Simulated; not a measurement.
# How long does r²SCAN take for C4H8Se?

C4H8Se (SMILES CC1([SeH])CC1) has 13 atoms, and is taken here as neutral and with spin multiplicity 1. A run at the r²SCAN-D4/def2-SVP level (128 basis functions) took 1.9 s, on 2 threads of an Intel Xeon at 2.7 GHz. Every run below took under ten seconds.

Neighbour distances: C–Se 1.97 Å, C–C 1.50 to 1.51 Å, Se–H 1.45 Å, C–H 1.08 to 1.09 Å. Single points, run with an electronic-structure code. Hardware for each run: 2 threads of an Intel Xeon at 2.7 GHz.
- r²SCAN-D4 (def2-SVP, 128 functions; no search from other starts): 1.9 s; energy −2558.24952 hartree
- HF (STO-3G, 46 functions): 0.41 s; energy −2527.80004 hartree

No ratio is drawn from the two times, since the runs differ in settings.

The r²SCAN-D4/def2-SVP run was launched with `dft run input.yaml --threads 2 --pin off --max-ram 4350MiB --events-out events.jsonl --progress --plain --runs-dir runs`.

Times are wall-clock times, each measured once on a host shared with other jobs, which makes it rough. The times of the program are those of a development build of December 2026. Unless noted, its times include a search for a lower state from other starts. Results belong to these settings; their convergence is not shown here.
